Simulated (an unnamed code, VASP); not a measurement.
Ta2PtN4 at 2 levels of theory: results, times and hardware

The system is a crystal of composition Ta2PtN4. A relaxation of cell and atoms at the r²SCAN+rVV10 level (7 atoms, 6×6×6 k mesh) took 99 s in the unnamed code, on 4 threads of an Intel Xeon at 2.5 GHz (Skylake/Cascade Lake).

Starting cell: 7 atoms, space group I-4, edges of 5.613 Å, angles of 128.5°, 128.5° and 75.9°, 15.06 Å³ per atom. Relaxation of cell and atoms, run with the unnamed code. Settings: plane waves to 500 eV with PAW; a 6×6×6 k mesh; no spin polarisation. r²SCAN+rVV10 took 99 s on 4 threads of an Intel Xeon at 2.5 GHz (Skylake/Cascade Lake). Result: relaxed volume 15.16 Å³/atom, no gap.

The cell is the same as at the start above. Single point with forces and stress, run with VASP 6.6.1. Settings: plane waves to 600 eV with PAW (N, Pt, Ta_pv); an 8×8×8 k mesh; no spin polarisation; PBEsol. Result: no gap, pressure 0.6 GPa, largest force 0.084 eV/Å.

The r²SCAN+rVV10 run was launched with:
    dft run input.yaml --threads 4 --pin off --max-ram 4608MiB --backend cpu --events-out ev --progress --plain --runs-dir out

Each time is the wall time of a single run on a host shared with other jobs, which makes it rough. The unnamed code was a development build of December 2026, and later builds may differ in speed. Results belong to these settings; their convergence is not shown here.
